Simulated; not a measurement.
# C2H7InO3 at 2 levels of theory: results, times and hardware

C2H7InO3 (SMILES OCO[CH2][InH][OH]) has 13 atoms, and is taken here as neutral and with spin multiplicity 1. A run at the r²SCAN-D4/def2-SVP level (131 basis functions) needed 5.4 s, on 2 threads of an Intel Xeon at 2.5 GHz (Skylake/Cascade Lake). Every run below took under ten seconds.

Neighbour distances include: In–O 1.95 Å, In–C 2.27 Å, C–O 1.37 to 1.41 Å, In–H 1.73 Å. Single points, computed with an electronic-structure code. Each one ran with 2 threads of an Intel Xeon at 2.5 GHz (Skylake/Cascade Lake).

| Method | Basis | Energy (hartree) | Wall time | Notes |
| --- | --- | --- | --- | --- |
| r²SCAN-D4 | def2-SVP (131 functions) | −495.85853 | 5.4 s | no search from other starts; core potential |
| HF | STO-3G (59 functions) | −5983.25859 | 2.1 s |  |

No ratio is drawn from the two times, since the runs differ in settings.

The r²SCAN-D4/def2-SVP run was launched with `dft run input.yaml --threads 2 --pin off --max-ram 4350MiB --events-out events.jsonl --progress --plain --runs-dir runs`.

Times are wall-clock times, each measured once on a host shared with other jobs, which makes it rough. The times of the program are those of a development build of December 2026. Unless noted, its times include a search for a lower state from other starts. Results belong to these settings; their convergence is not shown here.
